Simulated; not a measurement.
# How long does ωB97M-V take for C3H6BN?

C3H6BN has 11 atoms, and is taken here with a charge of +1 and with spin multiplicity 2. A run at the ωB97M-V/cc-pVTZ level (234 basis functions) needed 14 s, on 2 threads of an AMD EPYC 9B14.

Neighbour distances include: C–N 1.41 Å, C–C 1.33 to 1.52 Å, B–N 1.41 Å, B–C 1.60 Å. Single point with forces, computed with an electronic-structure code. Settings: aug-pcseg-2 (368 functions); unrestricted. revPBE0-D3(BJ)-ATM took 17 s on 2 threads of an AMD EPYC 9B14. Result: energy −197.20678 hartree.

Another geometry was used too. Neighbour distances include: C–N 1.35 Å, C–C 1.27 to 1.46 Å, B–N 1.35 Å, B–C 1.53 to 1.98 Å. The geometry need not be a minimum. Single point with forces, computed with an electronic-structure code. Settings: cc-pVTZ (234 functions); unrestricted; density fitting. ωB97M-V took 14 s on 2 threads of an AMD EPYC 9B14. Result: energy −197.14980 hartree.

The ωB97M-V/cc-pVTZ run was launched with `dft run in.yaml --threads 2 --pin off --events-out ev --progress --plain --max-ram 4352MiB`.

Times are wall-clock times, each measured once on a host shared with other jobs, which makes it rough. The program was a development build of December 2026, and later builds may differ in speed. Unless noted, its times include a search for a lower state from other starts. Results belong to these settings; their convergence is not shown here.
